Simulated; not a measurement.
# Timings for Sr3Ca: PBE and r²SCAN

The system is a crystal of composition Sr3Ca. A relaxation of cell and atoms at the r²SCAN level (4 atoms, 10×10×10 k mesh) needed 82 s, on 1 thread of an AMD EPYC 9R45 (Zen 5). Every run below took under five minutes.

Starting cell: 4 atoms, space group I4/mmm, edges of 7.307 Å, angles of 131.6°, 131.6° and 70.8°, 53.35 Å³ per atom. Relaxations of cell and atoms, run with an electronic-structure code. Settings: no spin polarisation.

| Method | Basis | k mesh | Relaxed volume (Å³/atom) | Gap (eV) | Wall time | Hardware | Notes |
| --- | --- | --- | --- | --- | --- | --- | --- |
| PBE | PAW, 420 eV | 12×12×12 | 51.44 | none | 2.8 min | 1 thread, Arm Neoverse V1 |  |
| r²SCAN | PAW, 500 eV | 10×10×10 | 53.25 | none | 82 s | 1 thread, AMD EPYC 9R45 (Zen 5) | also fields on a grid |

No cost ratio is given, since the runs differ in hardware and settings.

The r²SCAN run was launched with `dft run input.yaml --threads 1 --pin off --max-ram 2560MiB --backend cpu --events-out ev --progress --plain --runs-dir out`.

Times are wall-clock times, each measured once on a shared host, where other jobs can slow it. The times of the program are those of a development build of December 2026. Results belong to these settings; their convergence is not shown here.
